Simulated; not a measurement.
C3H10OSi2 at 3 levels of theory: results, times and hardware

C3H10OSi2 (SMILES C[SiH2]C([SiH3])C=O) has 16 atoms, and is taken here as neutral and with spin multiplicity 1. A run at the CCSD(T)/def2-SVP level (142 basis functions) needed 12 s, on 2 threads of an Intel Xeon 6975P-C (Granite Rapids). Every run below took under a minute.

Neighbour distances include: Si–C 1.88 to 1.92 Å, C–O 1.21 Å, C–C 1.50 Å, Si–H 1.49 Å. Single points, run with an electronic-structure code. Hardware for each run: 2 threads of an Intel Xeon 6975P-C (Granite Rapids).

Method   Basis                       Energy (hartree)  Correlation energy (hartree)  Wall time  Notes
MP2      def2-TZVPP (348 functions)  −773.25061        −0.99358                      10 s       14 frozen orbitals
CCSD(T)  def2-SVP (142 functions)    −772.73318        −0.90326                      12 s       14 frozen orbitals

No cost ratio is given, since the runs differ in settings.

Another geometry was used too. Neighbour distances include: Si–C 1.89 to 1.93 Å, C–O 1.21 Å, C–C 1.46 Å, Si–H 1.46 to 1.47 Å. Single point, run with an electronic-structure code. Settings: def2-SVP (142 functions); no search from other starts. r²SCAN-D4 took 1.7 s on 2 threads of an Intel Xeon 6975P-C (Granite Rapids). Result: energy −774.05138 hartree, HOMO–LUMO gap 4.52 eV.

The CCSD(T)/def2-SVP run was launched with:
    dft run input.yaml --threads 2 --pin off --max-ram 5220MiB --events-out events.jsonl --progress --plain --runs-dir runs

Each time is the wall time of a single run on a shared host, where other jobs can slow it. The times of the program are those of a development build of December 2026. Unless noted, its times include a search for a lower state from other starts. Results belong to these settings; their convergence is not shown here.
